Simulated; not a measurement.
# The cost of calculations on SrPd3O4

The system is a crystal of composition SrPd3O4. A relaxation of cell and atoms at the r²SCAN level (16 atoms, 6×6×6 k mesh) finished in 35 s, on 8 threads of an Intel Xeon Platinum 8488C (Sapphire Rapids).

Starting cell: 16 atoms, space group Pm-3n, edges of 5.826 Å, angles of 90°, 12.36 Å³ per atom. Relaxations of cell and atoms, run with an electronic-structure code. Settings: a 6×6×6 k mesh; no spin polarisation.

| Method | Basis | Relaxed volume (Å³/atom) | Gap (eV) | Wall time | Hardware |
| --- | --- | --- | --- | --- | --- |
| PBE | PAW, 420 eV | 12.83 | none | 59 s | 4 threads, Arm Neoverse V1 |
| r²SCAN | PAW, 500 eV | 12.48 | none | 35 s | 8 threads, Intel Xeon Platinum 8488C (Sapphire Rapids) |

No ratio is drawn from the two times, since the runs differ in hardware and settings.

The r²SCAN run was launched with `dft run input.yaml --threads 8 --pin off --max-ram 22528MiB --backend cpu --events-out ev --progress --plain --runs-dir out`.

Each time is the wall time of a single run on a host shared with other jobs, which makes it rough. The program was a development build of December 2026, and later builds may differ in speed. The results hold for the settings shown, and need not be converged.
